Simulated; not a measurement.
# The cost of calculations on C4H10BNSi

C4H10BNSi (SMILES CC#CCBN[SiH3]) has 17 atoms, and is taken here as neutral and with spin multiplicity 1. A run at the r²SCAN-D4/def2-SVP level (152 basis functions) needed 2.1 s, on 4 threads of an Arm Neoverse V1. Every run below took under ten seconds.

Neighbour distances include: Si–N 1.74 Å, C–C 1.20 to 1.45 Å, B–N 1.39 Å, B–C 1.60 Å. Single points, computed with an electronic-structure code. Each run used 4 threads of an Arm Neoverse V1.
- r²SCAN-D4 (def2-SVP, 152 functions; no search from other starts): 2.1 s; energy −527.09399 hartree
- HF (STO-3G, 49 functions): 0.20 s; energy −519.17369 hartree

No cost ratio is given, since the runs differ in settings.

The r²SCAN-D4/def2-SVP run was launched with `dft run input.yaml --threads 4 --pin off --max-ram 7830MiB --events-out events.jsonl --progress --plain --runs-dir runs`.

Each time is the wall time of a single run on a shared host, where other jobs can slow it. The program was a development build of December 2026, and later builds may differ in speed. Unless noted, its times include a search for a lower state from other starts. The results hold for the settings shown, and need not be converged.
